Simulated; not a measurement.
# The cost of calculations on Ti7Si14

The system is a slab of composition Ti7Si14. A relaxation of the atoms at the r²SCAN level (21 atoms, 10×5×1 k mesh) finished in 21 min, on 2 threads of an Arm Neoverse V1.

Starting cell: 21 atoms, edges of 4.733, 4.733 and 27.744 Å, angles of 90°, 90° and 119.6°. Relaxation of the atoms, computed with an electronic-structure code. Settings: plane waves to 420 eV with PAW; a 9×9×1 k mesh; no spin polarisation. PBEsol took 20 min on 2 threads of an Intel Xeon at 2.5 GHz (Skylake/Cascade Lake). Result: no gap.

Another structure of this composition, at the start: 21 atoms, edges of 3.528, 6.982 and 25.694 Å, angles of 90°, 90° and 104.6°. Relaxation of the atoms, computed with an electronic-structure code. Settings: plane waves to 500 eV with PAW; a 10×5×1 k mesh; no spin polarisation. r²SCAN took 21 min on 2 threads of an Arm Neoverse V1. Result: no gap.

The r²SCAN run was launched with `dft run input.yaml --threads 2 --pin off --max-ram 5120MiB --backend cpu --events-out ev --progress --plain --runs-dir out`.

Times are wall-clock times, each measured once on a shared host, where other jobs can slow it. The program was a development build of December 2026, and later builds may differ in speed. The results hold for the settings shown, and need not be converged.
